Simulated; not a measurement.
What HF and r²SCAN cost for SiPNH2

SiPNH2 (SMILES [SiH2]=[N+]=[P-]) has 5 atoms, and is taken here as neutral and with spin multiplicity 1. A run at the r²SCAN-D4/def2-SVP level (60 basis functions) took 4.2 s, on 1 thread of an Intel Xeon at 2.5 GHz (Skylake/Cascade Lake). Every run below took under ten seconds.

Neighbour distances: P–N 1.56 Å, Si–N 1.63 Å, Si–H 1.44 Å. Single points, computed with an electronic-structure code. Each one ran with 1 thread of an Intel Xeon at 2.5 GHz (Skylake/Cascade Lake).

Method     Basis                    Energy (hartree)  Wall time  Notes
r²SCAN-D4  def2-SVP (60 functions)  −686.40163        4.2 s      no search from other starts
HF         STO-3G (25 functions)    −677.27877        0.84 s

No ratio is drawn from the two times, since the runs differ in settings. A busy host probably lengthened the run of r²SCAN-D4/def2-SVP.

The r²SCAN-D4/def2-SVP run was launched with:
    dft run input.yaml --threads 1 --pin off --max-ram 2610MiB --events-out events.jsonl --progress --plain --runs-dir runs

Times are wall-clock times, each measured once on a host shared with other jobs, which makes it rough. The times of the program are those of a development build of December 2026. Unless noted, its times include a search for a lower state from other starts. Results belong to these settings; their convergence is not shown here.
